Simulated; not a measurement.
# C3H4BF at 2 levels of theory: results, times and hardware

C3H4BF has 9 atoms, and is taken here with a charge of −1 and with spin multiplicity 2. A run at the ωB97M-V/6-31++G** level (114 basis functions) took 4.3 min, on 2 threads of an Arm Neoverse V2. Every run below took under five minutes.

Neighbour distances include: C–F 1.32 Å, C–C 1.36 to 1.51 Å, B–C 1.50 to 1.88 Å, C–H 1.09 Å. Single point with forces, run with an electronic-structure code. Settings: STO-3G (29 functions); unrestricted. B97M-V took 4.7 s on 2 threads of an Arm Neoverse V2. Result: energy −238.00965 hartree.

Another geometry was used too. Neighbour distances include: C–F 1.39 Å, C–C 1.33 to 1.61 Å, B–C 1.26 to 1.78 Å, C–H 0.91 to 1.09 Å. The geometry need not be a minimum. Single point, computed with an electronic-structure code. Settings: 6-31++G** (114 functions); unrestricted. ωB97M-V took 4.3 min on 2 threads of an Arm Neoverse V2. Result: energy −241.13372 hartree.

The ωB97M-V/6-31++G** run was launched with `dft run in.yaml --threads 2 --pin off --events-out ev --progress --plain --max-ram 4352MiB`.

Each time is the wall time of a single run on a host shared with other jobs, which makes it rough. The program was a development build of December 2026, and later builds may differ in speed. Unless noted, its times include a search for a lower state from other starts. Results belong to these settings; their convergence is not shown here.
